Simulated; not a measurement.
# How long does CCSD(T) take for CH3AlFN?

CH3AlFN has 7 atoms, and is taken here with a charge of +1 and with spin multiplicity 2. A run at the CCSD(T)/def2-TZVPP level (177 basis functions) finished in 2.7 min, on 2 threads of an Intel Xeon Platinum 8259CL (Cascade Lake).

Neighbour distances include: Al–N 1.74 Å, Al–C 1.92 Å, C–F 1.40 Å, C–N 1.44 Å. Single points, run with an electronic-structure code. Settings: unrestricted. Each one ran with 2 threads of an Intel Xeon Platinum 8259CL (Cascade Lake).

| Method | Basis | Energy (hartree) | Correlation energy (hartree) | Wall time | Notes |
| --- | --- | --- | --- | --- | --- |
| PBE-D4 | def2-TZVPP (177 functions) | −436.31545 | – | 6.0 s |  |
| r²SCAN-D4 | def2-TZVPP (177 functions) | −436.53353 | – | 12 s |  |
| B3LYP-D4 | def2-TZVPP (177 functions) | −436.67819 | – | 7.5 s |  |
| PBE0-D4 | def2-TZVPP (177 functions) | −436.33169 | – | 7.0 s |  |
| ωB97M-V | def2-TZVPP (177 functions) | −436.56976 | – | 33 s |  |
| B2PLYP | def2-TZVPP (177 functions) | −436.40077 | – | 21 s | 8 frozen orbitals |
| MP2 | def2-QZVPP (331 functions) | −435.85430 | −0.68603 | 57 s | 8 frozen orbitals |
| CCSD(T) | def2-TZVPP (177 functions) | −435.83779 | −0.68525 | 2.7 min | 8 frozen orbitals |

No ratio to PBE-D4/def2-TZVPP is drawn for the higher levels, because of different settings or searches for a lower state. The T1 diagnostic reaches 0.083, so coupled cluster is less dependable here than usual.

The CCSD(T)/def2-TZVPP run was launched with `dft run in.yaml --threads 2 --pin off --events-out ev --progress --plain --max-ram 4352MiB`.

Times are wall-clock times, each measured once on a shared host, where other jobs can slow it. The times of the program are those of a development build of December 2026. Unless noted, its times include a search for a lower state from other starts. The results hold for the settings shown, and need not be converged.
